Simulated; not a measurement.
# AlSiNHF2 at 4 levels of theory: results, times and hardware

AlSiNHF2 (SMILES [F][Al]([F])[N]=[SiH]) has 6 atoms, and is taken here as neutral and with spin multiplicity 2. A run at the MP2/def2-TZVPP level (191 basis functions) needed 17 s, on 2 threads of an Arm Neoverse V1. Every run below took under a minute.

Neighbour distances: Al–F 1.66 Å, Si–N 1.60 Å, Al–N 1.76 Å, Si–H 1.53 Å. Single points, computed with an electronic-structure code. Settings: unrestricted. Each run used 2 threads of an Arm Neoverse V1.

| Method | Basis | Energy (hartree) | Correlation energy (hartree) | Dipole (D) | Wall time | Notes |
| --- | --- | --- | --- | --- | --- | --- |
| PBE0 | def2-TZVPD (212 functions) | −786.73495 | – | 3.88 | 12 s | also forces |
| MP2 | def2-TZVPP (191 functions) | −785.90328 | −0.86725 | – | 17 s | 13 frozen orbitals |
| CCSD(T) | def2-SVP (83 functions) | −785.22046 | −0.70336 | – | 13 s | 13 frozen orbitals |

No ratio to PBE0/def2-TZVPD is drawn for MP2/def2-TZVPP or CCSD(T)/def2-SVP, since the runs differ in settings.

Another geometry was used too. Neighbour distances: Al–F 1.65 to 1.66 Å, Si–N 1.63 Å, Al–N 1.78 Å, Si–H 1.47 Å. Single point, computed with an electronic-structure code. Settings: def2-SVP (83 functions); unrestricted; no search from other starts. r²SCAN-D4 took 2.7 s on 2 threads of an Arm Neoverse V1. Result: energy −786.55015 hartree.

The MP2/def2-TZVPP run was launched with `dft run input.yaml --threads 2 --pin off --max-ram 4350MiB --events-out events.jsonl --progress --plain --runs-dir runs`.

Each time is the wall time of a single run on a shared host, where other jobs can slow it. The program was a development build of December 2026, and later builds may differ in speed. Unless noted, its times include a search for a lower state from other starts. Results belong to these settings; their convergence is not shown here.
